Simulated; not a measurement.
# C6H7FN: results and run times by method

C6H7FN (SMILES Cc1cccc(F)[nH+]1) has 15 atoms, and is taken here with a charge of +1 and with spin multiplicity 3, which need not be its ground state. A run at the PBE0/def2-SVPD level (219 basis functions) finished in 14 s, on 4 threads of an Arm Neoverse V1. Every run below took under a minute.

Neighbour distances include: C–F 1.30 Å, C–N 1.35 to 1.37 Å, C–C 1.38 to 1.49 Å, N–H 1.02 Å. Single point, computed with an electronic-structure code. Settings: def2-SVPD (219 functions); unrestricted. PBE0 took 14 s on 4 threads of an Arm Neoverse V1. Result: energy −386.37963 hartree.

Another geometry was used too. Neighbour distances include: C–F 1.31 Å, C–N 1.34 to 1.35 Å, C–C 1.37 to 1.48 Å, N–H 1.02 Å. Single point, run with an electronic-structure code. Settings: def2-SVP (147 functions); unrestricted; no search from other starts. r²SCAN-D4 took 5.1 s on 4 threads of an Arm Neoverse V1. Result: energy −386.57912 hartree.

The PBE0/def2-SVPD run was launched with `dft run input.yaml --threads 4 --pin off --max-ram 7830MiB --events-out events.jsonl --progress --plain --runs-dir runs`.

Each time is the wall time of a single run on a host shared with other jobs, which makes it rough. The program was a development build of December 2026, and later builds may differ in speed. Unless noted, its times include a search for a lower state from other starts. The results hold for the settings shown, and need not be converged.
